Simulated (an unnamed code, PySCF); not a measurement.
SiAsH4F: PBE and PBE0

SiAsH4F (SMILES F[SiH2][AsH2]) has 7 atoms, and is taken here as neutral and with spin multiplicity 1. A TDDFT calculation at the PBE0/def2-SVPD level (117 basis functions) took 42 s in PySCF, on 1 thread of an Intel Xeon at 2.5 GHz.

Neighbour distances: Si–As 2.32 Å, Si–F 1.62 Å, As–H 1.50 Å, Si–H 1.46 Å. TDDFT calculation with polarisability, run with PySCF 2.14.0 (with in-house routines). Settings: def2-SVPD (117 functions); density fitting. PBE0 (6 singlets and 2 triplets) took 42 s on 1 thread of an Intel Xeon at 2.5 GHz. Result: lowest singlet excitation 6.26 eV, HOMO–LUMO gap 7.46 eV.

A busy host probably lengthened the run of PBE0.

Neighbour distances at the start: Si–As 2.32 Å, Si–F 1.62 Å, As–H 1.50 Å, Si–H 1.46 Å. Geometry optimisation, computed with the unnamed code. Settings: def2-SVP (84 functions), PBE-D4. Result: energy −2626.63281 hartree, dipole 1.47 D.

Each time is the wall time of a single run on a host shared with other jobs, which makes it rough. The results hold for the settings shown, and need not be converged.
